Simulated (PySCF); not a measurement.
# C4H4CeS8: results and run times by method

C4H4CeS8 has 17 atoms, and is taken here as neutral and with spin multiplicity 1. A run at the B3LYP level (250 basis functions) needed 62 s in PySCF, on 4 threads of an Arm Neoverse N1, building on an earlier run.

Neighbour distances: Ce–S 2.83 to 2.85 Å, Ce–C 3.18 Å, C–S 1.69 to 1.71 Å, C–H 1.10 Å. Single points with forces, computed with PySCF 2.14.0. Settings: Ce lcecp-2-SVP with ECP46, S def2-SVP, C def2-SVP, H def2-SVP (250 functions); density fitting; started from an earlier run. Hardware for each run: 4 threads of an Arm Neoverse N1.
- BLYP: 46 s; energy −3377.90784 hartree, HOMO–LUMO gap 2.27 eV
- revPBE: 49 s; energy −3377.45920 hartree, HOMO–LUMO gap 2.31 eV
- B3LYP: 62 s; energy −3378.14074 hartree, HOMO–LUMO gap 3.66 eV
- CAM-B3LYP: 92 s; energy −3377.92103 hartree, HOMO–LUMO gap 6.20 eV

No ratio to BLYP is drawn for B3LYP or CAM-B3LYP, because of a start from an earlier run.

The B3LYP run was launched with `OMP_NUM_THREADS=4 python run.py`.

Each time is the wall time of a single run on a shared host, where other jobs can slow it. The results hold for the settings shown, and need not be converged.
